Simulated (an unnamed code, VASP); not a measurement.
How long does HSE06 take for Ge3N4?

The system is a crystal of composition Ge3N4. A run at the HSE06 level (14 atoms, 4×4×4 k mesh) finished in 4.1 min in the unnamed code, on one NVIDIA H100 GPU and 1 thread of an AMD EPYC 7R13 (Zen 3).

Cell: 14 atoms, space group Fd-3m, edges of 5.809 Å, angles of 60°, 9.90 Å³ per atom. Single points with forces, stress and bands on a path, computed with the unnamed code. Settings: no spin polarisation. Hardware for each run: one NVIDIA H100 GPU and 1 thread of an AMD EPYC 7R13 (Zen 3).

Method  Basis        k mesh  Gap (eV)  Pressure (GPa)  Largest force (eV/Å)  Wall time  Notes
PBE     PAW, 420 eV  6×6×6   2.27      8.3             0.079                 31 s
r²SCAN  PAW, 500 eV  6×6×6   2.70      0.0             0.000                 21 s       also fields on a grid
HSE06   PAW, 420 eV  4×4×4   3.44      −2.3            0.028                 4.1 min
PBE0    PAW, 420 eV  4×4×4   4.17      −2.5            0.023                 3.0 min

No ratio to PBE is drawn for r²SCAN, HSE06 or PBE0, since the runs differ in settings.

Starting cell: 14 atoms, space group Fd-3m, edges of 5.879 Å, angles of 60°, 10.26 Å³ per atom. Relaxation of cell and atoms, computed with VASP 6.6.1. Settings: plane waves to 660 eV with PAW (Ge_d, N); a 6×6×6 k mesh; no spin polarisation; r²SCAN with 4 MPI ranks on a virtual AMD Turin. Result: relaxed volume 9.94 Å³/atom, gap 2.68 eV.

Each step of the r²SCAN (VASP) run was launched with:
    mpirun -np 4 vasp_std > vasp.out

Each time is the wall time of a single run on a shared host, where other jobs can slow it. Other jobs may have used the GPU too. The times of the unnamed code are those of a development build of December 2026. Gaps are read on the k mesh, which can miss the band edges. Results belong to these settings; their convergence is not shown here.
